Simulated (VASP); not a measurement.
# MgS (Niningerite) (Fm-3m) in VASP: settings compared, part 2 of 2

VASP 6.6.1. Earlier steps stand in the parts before.

### 4 Phonons, PBEsol

INCAR

```
SYSTEM = MgS
ALGO = Normal
EDIFF = 1E-8
ENCUT = 520
GGA = PS
IBRION = 8
ISIF = 2
ISMEAR = 0
LASPH = .TRUE.
LCHARG = .TRUE.
LEPSILON = .TRUE.
LREAL = .FALSE.
LWAVE = .FALSE.
NELM = 100
NSW = 1
PREC = Accurate
SIGMA = 0.01
```

KPOINTS

```
k-points
0
G
  8 8 8
  0 0 0
```

POSCAR

```
MgS
1.0
    0.0000000000      2.6016500000      2.6016500000
    2.6016500000      0.0000000000      2.6016500000
    2.6016500000      2.6016500000      0.0000000000
S Mg
1 1
Direct
    0.5000000000      0.5000000000      0.5000000000
    0.0000000000      0.0000000000      0.0000000000
```

Potentials or basis: VASP PAW PBE potentials, release 64 (S, Mg).

Started as:

```bash
cat potpaw_PBE.64/S/POTCAR potpaw_PBE.64/Mg/POTCAR > POTCAR
mpirun -np 1 vasp_std > vasp.out
```

OUTCAR:

```text
SYSTEM = MgS
   EDIFF = 1E-8
   ENCUT = 520
   GGA = PS
   IBRION = 8
   ISIF = 2
   ISMEAR = 0
   LASPH = .TRUE.
   LEPSILON = .TRUE.
   LREAL = .FALSE.
   NELM = 100
   NSW = 1
   PREC = Accurate

 ion  position               nearest neighbor table
   1  0.500  0.500  0.500-   2 2.60   2 2.60   2 2.60   2 2.60   2 2.60   2 2.60
   2  0.000  0.000  0.000-   1 2.60   1 2.60   1 2.60   1 2.60   1 2.60   1 2.60

  LATTYP: Found a face centered cubic cell.
 ALAT       =     5.2033000000

  Lattice vectors:

 A1 = (   0.0000000000,   2.6016500000,   2.6016500000)
 A2 = (   2.6016500000,   0.0000000000,   2.6016500000)
 A3 = (   2.6016500000,   2.6016500000,   0.0000000000)

Analysis of symmetry for initial positions (statically):
[... 5 lines left out ...]
 face centered cubic supercell.
[... 560 lines left out ...]
  x     0.00000     0.00000     0.00000     0.00000     0.00000     0.00000
  y     0.00000     0.00000     0.00000     0.00000     0.00000     0.00000
  z     0.00000     0.00000     0.00000     0.00000     0.00000     0.00000

 SECOND DERIVATIVES (NOT SYMMETRIZED)
 ------------------------------------
               1X          1Y          1Z          2X          2Y          2Z
  1X    -2.796353    0.000000    0.000000    2.796353    0.000000    0.000000
  1Y     0.000000   -2.796353    0.000000    0.000000    2.796353    0.000000
  1Z     0.000000    0.000000   -2.796353    0.000000    0.000000    2.796353
  2X     2.796377    0.000000    0.000000   -2.796377    0.000000    0.000000
  2Y     0.000000    2.796377    0.000000    0.000000   -2.796377    0.000000
  2Z     0.000000    0.000000    2.796377    0.000000    0.000000   -2.796377

 Eigenvectors and eigenvalues of the dynamical matrix
 ----------------------------------------------------

   1 f  =    7.030811 THz    44.175891 2PiTHz  234.522626 cm-1    29.077087 meV
             X         Y         Z           dx          dy          dz
      2.601650  2.601650  2.601650     0.000000    0.656627   -0.000000
      0.000000  0.000000  0.000000    -0.000000   -0.754215   -0.000000
[... 21 lines left out ...]
   6 f/i=    0.000015 THz     0.000091 2PiTHz    0.000485 cm-1     0.000060 meV
             X         Y         Z           dx          dy          dz
      2.601650  2.601650  2.601650     0.704518   -0.251944   -0.094970
      0.000000  0.000000  0.000000     0.613360   -0.219345   -0.082682

--------------------------------------------------------------------------------------------------------

 MACROSCOPIC STATIC DIELECTRIC TENSOR IONIC CONTRIBUTION
 ------------------------------------------------------
           9.896387     0.000000     0.000000
           0.000000     9.896387    -0.000000
           0.000000    -0.000000     9.896387
 ------------------------------------------------------

 ELASTIC MODULI CONTR FROM IONIC RELAXATION (kBar)
 Direction    XX          YY          ZZ          XY          YZ          ZX
 --------------------------------------------------------------------------------
 XX           0.0000      0.0000      0.0000      0.0000      0.0000      0.0000
 YY           0.0000      0.0000      0.0000      0.0000      0.0000      0.0000
 ZZ           0.0000      0.0000      0.0000      0.0000      0.0000      0.0000
 XY           0.0000      0.0000      0.0000      0.0000      0.0000      0.0000
 YZ           0.0000      0.0000      0.0000      0.0000      0.0000      0.0000
 ZX           0.0000      0.0000      0.0000      0.0000      0.0000      0.0000
 --------------------------------------------------------------------------------

 PIEZOELECTRIC TENSOR IONIC CONTR  for field in x, y, z        (C/m^2)
          XX          YY          ZZ          XY          YZ          ZX
  --------------------------------------------------------------------------------
  x     0.00000     0.00000     0.00000     0.00000     0.00000     0.00000
  y     0.00000     0.00000     0.00000     0.00000     0.00000     0.00000
  z     0.00000     0.00000     0.00000     0.00000     0.00000     0.00000
```

Run time: 1.8 min. Hardware: 1 thread of Intel Xeon Platinum 8488C (Sapphire Rapids), shared host; peak memory 0.2 GiB.

Results:

```yaml
Electronic_dielectric_tensor_diagonal: 5.52
Born_charges_mean_of_the_diagonal: S -2.32; Mg +2.32 e
Highest_phonon_frequency_at_Γ_LO-TO_splitting_left_out: 235 cm⁻¹
```

Phonon frequencies in cm⁻¹ (negative: imaginary):
```csv
q point,frequencies
"(0.000, 0.000, 0.000)",0 0 0 235 235 235
```

Electronic dielectric tensor:
```
5.52 0.00 0.00
0.00 5.52 0.00
0.00 0.00 5.52
```

Born effective charge tensors (e):
atom 1, S
```
-2.32  0.00  0.00
 0.00 -2.32  0.00
 0.00  0.00 -2.32
```
atom 2, Mg
```
2.32 0.00 0.00
0.00 2.32 0.00
0.00 0.00 2.32
```

Caveat: the atoms weren't relaxed first, which shifts response properties; the PAW data sets were made with another functional, which shifts forces and pressure a little.

### 5 Dielectric tensor, PBEsol

INCAR

```
SYSTEM = MgS
PREC = Accurate
ENCUT = 520
EDIFF = 1E-8
ISMEAR = 0
SIGMA = 0.01
LREAL = .FALSE.
LASPH = .TRUE.
NELM = 60
ALGO = Normal
ISIF = 2
LWAVE = .FALSE.
LCHARG = .FALSE.
GGA = PS
LEPSILON = .TRUE.
```

KPOINTS

```
Automatic mesh
0
G
  8 8 8
  0 0 0
```

POSCAR is that of step 4.

Potentials or basis: VASP PAW PBE potentials, release 64 (S, Mg).

Started as:

```bash
cat potpaw_PBE.64/S/POTCAR potpaw_PBE.64/Mg/POTCAR > POTCAR
mpirun -np 1 vasp_std > vasp.out
```

OUTCAR:

```text
SYSTEM = MgS
   PREC = Accurate
   ENCUT = 520
   EDIFF = 1E-8
   ISMEAR = 0
   LREAL = .FALSE.
   LASPH = .TRUE.
   NELM = 60
   ISIF = 2
   GGA = PS
   LEPSILON = .TRUE.

 ion  position               nearest neighbor table
   1  0.500  0.500  0.500-   2 2.60   2 2.60   2 2.60   2 2.60   2 2.60   2 2.60
   2  0.000  0.000  0.000-   1 2.60   1 2.60   1 2.60   1 2.60   1 2.60   1 2.60

  LATTYP: Found a face centered cubic cell.
 ALAT       =     5.2033000000

  Lattice vectors:

 A1 = (   0.0000000000,   2.6016500000,   2.6016500000)
 A2 = (   2.6016500000,   0.0000000000,   2.6016500000)
 A3 = (   2.6016500000,   2.6016500000,   0.0000000000)

Analysis of symmetry for initial positions (statically):
[... 5 lines left out ...]
 face centered cubic supercell.

 Subroutine GETGRP returns: Found 48 space group operations
 (whereof 48 operations were pure point group operations)
 out of a pool of 48 trial point group operations.

The static configuration has the point symmetry O_h .

Analysis of symmetry for dynamics (positions and initial velocities):
[... 5 lines left out ...]
 face centered cubic supercell.

 Subroutine GETGRP returns: Found 48 space group operations
 (whereof 48 operations were pure point group operations)
 out of a pool of 48 trial point group operations.

The dynamic configuration has the point symmetry O_h .

 Subroutine INISYM returns: Found 48 space group operations
 (whereof 48 operations are pure point group operations),
 and found     1 'primitive' translations

----------------------------------------------------------------------------------------

                                     Primitive cell

  volume of cell :      35.2190

  direct lattice vectors                    reciprocal lattice vectors
     0.000000000  2.601650000  2.601650000    -0.192185728  0.192185728  0.192185728
     2.601650000  0.000000000  2.601650000     0.192185728 -0.192185728  0.192185728
     2.601650000  2.601650000  0.000000000     0.192185728  0.192185728 -0.192185728

  length of vectors
     3.679288715  3.679288715  3.679288715     0.332875446  0.332875446  0.332875446

  position of ions in fractional coordinates (direct lattice)
     0.500000000  0.500000000  0.500000000
     0.000000000  0.000000000  0.000000000

  ion indices of the primitive-cell ions
   primitive index   ion index
                 1           1
                 2           2

----------------------------------------------------------------------------------------

 KPOINTS: Automatic mesh

Automatic generation of k-mesh.
 Grid dimensions read from file:
 generate k-points for:    8    8    8

 Generating k-lattice:

  Cartesian coordinates                     Fractional coordinates (reciprocal lattice)
[... 117 lines left out ...]
      7      11.5295      0.00000
      8      11.5295      0.00000
[... 243 lines left out ...]
 k-point    24 :      -0.3750    0.2500    0.1250
  band No.  band energies     occupation
      1      -7.4829      2.00000
      2      -0.6900      2.00000
      3       1.4978      2.00000
      4       2.5057      2.00000
      5       9.1785      0.00000
      6       9.6641      0.00000
      7      12.0213      0.00000
      8      13.0049      0.00000

 [... further k-points ...]

  FORCE on cell =-STRESS in cart. coord.  units (eV):
  Direction    XX          YY          ZZ          XY          YZ          ZX
  --------------------------------------------------------------------------------------
  -------------------------------------------------------------------------------------
  Total       -0.2492235     -0.2492235     -0.2492235     -0.0000000      0.0000000      0.0000000
  in kB      -11.3376489    -11.3376489    -11.3376489     -0.0000000      0.0000000      0.0000000
  external PRESSURE =     -11.3376489 kB  Pullay stress =       0.0000000 kB

 VOLUME and BASIS-vectors are now :
 -----------------------------------------------------------------------------
  energy-cutoff  :      520.00
  volume of cell :       35.22
      direct lattice vectors                 reciprocal lattice vectors
     0.000000000  2.601650000  2.601650000    -0.192185728  0.192185728  0.192185728
     2.601650000  0.000000000  2.601650000     0.192185728 -0.192185728  0.192185728
     2.601650000  2.601650000  0.000000000     0.192185728  0.192185728 -0.192185728

 POSITION                                       TOTAL-FORCE (eV/Angst)
 -----------------------------------------------------------------------------------
      2.60165      2.60165      2.60165        -0.000000     -0.000000      0.000000
      0.00000      0.00000      0.00000         0.000000      0.000000     -0.000000
 -----------------------------------------------------------------------------------
    total drift:                                0.000000      0.000000      0.000000

  FREE ENERGIE OF THE ION-ELECTRON SYSTEM (eV)
  ---------------------------------------------------
  free  energy   TOTEN  =        -9.0733495991 eV

  energy  without entropy=       -9.0733495991  energy(sigma->0) =       -9.07334960

 HEAD OF MICROSCOPIC STATIC DIELECTRIC TENSOR (INDEPENDENT PARTICLE, excluding Hartree and local field effects)
 ------------------------------------------------------
           6.108769    -0.000000    -0.000000
          -0.000000     6.108769    -0.000000
           0.000000     0.000000     6.108769
 ------------------------------------------------------

 Free energy of the ion-electron system (eV)
  ---------------------------------------------------
  ---------------------------------------------------
  free energy    TOTEN  =        -0.48073723 eV

  energy without entropy =       -0.48073723

------------------------ aborting loop because EDIFF is reached ----------------------------------------

--------------------------------------- Ionic step        2  -------------------------------------------

------------------------ aborting loop because EDIFF is reached ----------------------------------------

--------------------------------------- Ionic step        3  -------------------------------------------

 Free energy of the ion-electron system (eV)
  ---------------------------------------------------
  ---------------------------------------------------
  free energy    TOTEN  =        -0.48073723 eV

  energy without entropy =       -0.48073723

------------------------ aborting loop because EDIFF is reached ----------------------------------------

 PIEZOELECTRIC TENSOR FIELD DIRECTION 3  (e Angst)
 -----------------------------------------------------------------------------
     0.00010  0.00000 -0.00000           (  0.00001  0.00000 -0.00000)
     0.00000  0.00010 -0.00000           (  0.00000  0.00001  0.00000)
    -0.00000  0.00000 -0.00164           ( -0.00000  0.00000  0.00000)

 PIEZOELECTRIC TENSOR FIELD DIRECTION 3  (C/m^2)
 -----------------------------------------------------------------------------
     0.00004  0.00000 -0.00000
     0.00000  0.00004 -0.00000
    -0.00000  0.00000 -0.00074

 MACROSCOPIC STATIC DIELECTRIC TENSOR (including local field effects in DFT)
 ------------------------------------------------------
           5.521242    -0.000000     0.000000
           0.000000     5.521242    -0.000000
          -0.000000     0.000000     5.521242
 ------------------------------------------------------

 PIEZOELECTRIC TENSOR (including local field effects)  for field in x, y, z        (e  Angst)
          XX          YY          ZZ          XY          YZ          ZX
  --------------------------------------------------------------------------------
  x     0.00000     0.00000     0.00000     0.00000     0.00000     0.00000
  y     0.00000     0.00000     0.00000     0.00000     0.00000     0.00000
  z     0.00000     0.00000     0.00000     0.00000     0.00000     0.00000

 PIEZOELECTRIC TENSOR (including local field effects)  for field in x, y, z        (C/m^2)
          XX          YY          ZZ          XY          YZ          ZX
  --------------------------------------------------------------------------------
  x     0.00000     0.00000     0.00000     0.00000     0.00000     0.00000
  y     0.00000     0.00000     0.00000     0.00000     0.00000     0.00000
  z     0.00000     0.00000     0.00000     0.00000     0.00000     0.00000

 BORN EFFECTIVE CHARGES (including local field effects) (in |e|, cummulative output)
 ---------------------------------------------------------------------------------
 ion    1
    1    -2.32082    -0.00000     0.00000
    2    -0.00000    -2.32082     0.00000
    3     0.00000     0.00000    -2.32082
 ion    2
    1     2.32082     0.00000    -0.00000
    2     0.00000     2.32082    -0.00000
    3    -0.00000    -0.00000     2.32082
```

OSZICAR:

```text
N       E                     dE             d eps       ncg     rms          rms(c)
DAV:   1     0.225662155673E+02    0.22566E+02   -0.37640E+03   472   0.822E+02
DAV:   2    -0.834314047536E+01   -0.30909E+02   -0.28675E+02   640   0.106E+02
[... 12 lines left out ...]
RMM:   7    -0.480589058827E+00   -0.12491E-03   -0.57727E-05  1514   0.447E-02    0.103E-02
RMM:   8    -0.480733172708E+00   -0.14411E-03   -0.33927E-06  1539   0.137E-02    0.448E-03
RMM:   9    -0.480714195632E+00    0.18977E-04    0.20282E-06  1654   0.241E-03    0.882E-04
RMM:  10    -0.480736881552E+00   -0.22686E-04   -0.40538E-07  1627   0.554E-04    0.323E-04
RMM:  11    -0.480736350870E+00    0.53068E-06   -0.98268E-08  1556   0.175E-04    0.129E-04
RMM:  12    -0.480737173451E+00   -0.82258E-06   -0.37311E-07   802   0.575E-05    0.242E-05
RMM:  13    -0.480737226855E+00   -0.53404E-07   -0.73195E-09   335   0.452E-05    0.996E-06
```

Wall time 81 s (1 thread of Intel Xeon Platinum 8488C (Sapphire Rapids), shared host); peak memory 0.19 GiB.

Results:

```yaml
Band_gap_on_the_k_mesh: 2.70 eV, indirect (least direct gap 3.59 eV)
Electronic_dielectric_tensor_diagonal: 5.52
Born_charges_mean_of_the_diagonal: S -2.32; Mg +2.32 e
```

Levels at points of the mesh, in eV from the valence-band top:
```csv
k point,band 1,band 2,band 3,band 4,band 5,band 6,band 7,band 8
"(0.00, 0.00, 0.00)",-12.68,0.00,0.00,0.00,3.59,7.85,7.85,7.85
"(0.50, 0.00, 0.00)",-11.36,-4.89,-0.60,-0.60,4.40,6.83,6.83,10.07
"(0.50, 0.50, 0.00)",-10.98,-4.26,-1.71,-1.71,2.70,4.24,11.87,12.82
```

Electronic dielectric tensor:
```
5.52 0.00 0.00
0.00 5.52 0.00
0.00 0.00 5.52
```

Born effective charge tensors (e):
atom 1, S
```
-2.32  0.00  0.00
 0.00 -2.32  0.00
 0.00  0.00 -2.32
```
atom 2, Mg
```
2.32 0.00 0.00
0.00 2.32 0.00
0.00 0.00 2.32
```

Caveat: the PAW data sets were made with another functional, which shifts forces and pressure a little.

### 6 Elastic constants, PBEsol

INCAR

```
  PREC = Accurate
  ENCUT = 600
  EDIFF = 1E-8
  ISMEAR = 0
  SIGMA = 0.01
  LREAL = F
  LASPH = T
  NELM = 100
  ALGO = Normal
  ISIF = 3
  LWAVE = F
  LCHARG = F
  GGA = PS
  IBRION = 6
  NFREE = 2
  POTIM = 0.015
  NSW = 1
```

KPOINTS

```
regular mesh
0
Gamma
  8 8 8
```

POSCAR is that of step 5.

Potentials or basis: VASP PAW PBE potentials, release 64 (S, Mg).

Started as:

```bash
cat potpaw_PBE.64/S/POTCAR potpaw_PBE.64/Mg/POTCAR > POTCAR
mpirun -np 1 vasp_std > vasp.out
```

It took 3.9 min on 1 thread of Intel Xeon Platinum 8488C (Sapphire Rapids), shared host; peak memory 0.26 GiB.

Results (log left out):

```
Elastic constants C11, C12, C44                         : 144, 40, 54 GPa
Voigt bulk modulus                                      : 75 GPa
Highest phonon frequency at Γ, LO-TO splitting left out : 234 cm⁻¹
```

Phonon frequencies in cm⁻¹ (negative: imaginary):
| q point | frequencies |
| --- | --- |
| (0.000, 0.000, 0.000) | 0 0 0 234 234 234 |

Elastic tensor in Voigt notation (GPa, in the Cartesian axes of the cell as first typed):
```
144  40  40   0   0   0
 40 144  40   0   0   0
 40  40 144   0   0   0
  0   0   0  54   0   0
  0   0   0   0  54   0
  0   0   0   0   0  54
```

Clamped-ion elastic tensor (GPa):
```
144  40  40   0   0   0
 40 144  40   0   0   0
 40  40 144   0   0   0
  0   0   0  54   0   0
  0   0   0   0  54   0
  0   0   0   0   0  54
```

On the elastic constants: the cell is under a tension of 1.1 GPa (a pressure of −1.1 GPa), the mean of the first three numbers on OUTCAR's first "in kB" line. That line isn't among those quoted here. By convention, VASP's IBRION = 6 tables give the curvature of the energy in logarithmic strain, while the moduli and stability follow from the slopes of stress against strain. In a stressed cell the two differ by the pressure in the nine constants of the upper-left block (C11, C12, …, C33). So 1.1 GPa was taken from those nine, and the others, such as C44, are unchanged. That makes C11 144 GPa in place of 145, and the Voigt bulk modulus 75 GPa in place of 76.

Caveat: the cell is under stress, which shifts elastic constants; the PAW data sets were made with another functional, which shifts forces and pressure a little.

### 7 Summary

| task | level | potentials or basis | k mesh | cutoff (eV) | ions in elastic constants | gap on the mesh (eV) |
| --- | --- | --- | --- | --- | --- | --- |
| phonons | LDA | VASP PAW LDA potentials, release 64 (S, Mg) | 7 × 7 × 7 | 520 | - | - |
| dielectric tensor | LDA | VASP PAW LDA potentials, release 64 (S, Mg) | 9 × 9 × 9 | 520 | - | 2.69 |
| phonons | PBEsol | VASP PAW PBE potentials, release 64 (S, Mg) | 8 × 8 × 8 | 520 | - | - |
| dielectric tensor | PBEsol | VASP PAW PBE potentials, release 64 (S, Mg) | 8 × 8 × 8 | 520 | - | 2.70 |
| elastic constants | PBEsol | VASP PAW PBE potentials, release 64 (S, Mg) | 8 × 8 × 8 | 600 | relaxed | - |

Alike in all rows: no spin polarisation; cell as given; smearing gaussian 0.01 eV.

Caveats: the PAW data sets were made with another functional, which shifts forces and pressure a little (some runs); the atoms weren't relaxed first, which shifts response properties (some runs); an odd mesh through Γ misses points on the zone boundary, where band edges often lie (some runs); the cell is under stress, which shifts elastic constants (some runs).

Total energies depend on the potentials used, so only differences within one code and one set of settings carry meaning.
